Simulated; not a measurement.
# The cost of calculations on C15H11N3S2

C15H11N3S2 (SMILES Sc1ccc(-c2ccc(-c3ccc(S)nc3)nc2)nc1) has 31 atoms, and is taken here as neutral and with spin multiplicity 1. A run at the PBE0-D4/def2-TZVP level (698 basis functions) finished in 11 s, on one NVIDIA H100 GPU and 2 threads of an AMD EPYC 7R13 (Zen 3), building on an earlier run. Every run below took under a minute.

Neighbour distances include: C–S 1.77 Å, C–N 1.33 to 1.35 Å, C–C 1.39 to 1.48 Å, S–H 1.36 Å. Single points, run with an electronic-structure code. Settings: def2-TZVP (698 functions); no search from other starts; density fitting; started from an earlier run. Each one ran with one NVIDIA H100 GPU and 2 threads of an AMD EPYC 7R13 (Zen 3).

| Method | Energy (hartree) | HOMO–LUMO gap (eV) | Dipole (D) | Wall time | Notes |
| --- | --- | --- | --- | --- | --- |
| PBE-D4 | −1537.94664 | 2.49 | 3.17 | 11 s | also forces |
| r²SCAN-D4 | −1538.69818 | 2.71 | – | 11 s |  |
| PBE0-D4 | −1538.03796 | 4.02 | 3.24 | 11 s | also forces |

No ratio to PBE-D4 is drawn for r²SCAN-D4 or PBE0-D4, because of different settings or a start from an earlier run.

The PBE0-D4 run was launched with `dft run in.yaml --threads 2 --pin off --events-out ev --progress --plain --max-ram 32768MiB --backend cuda --devices 0, --max-vram 18GiB`.

Times are wall-clock times, each measured once on a shared host, where other jobs can slow it. Other jobs may have used the GPU too. The program was a development build of December 2026, and later builds may differ in speed. Results belong to these settings; their convergence is not shown here.
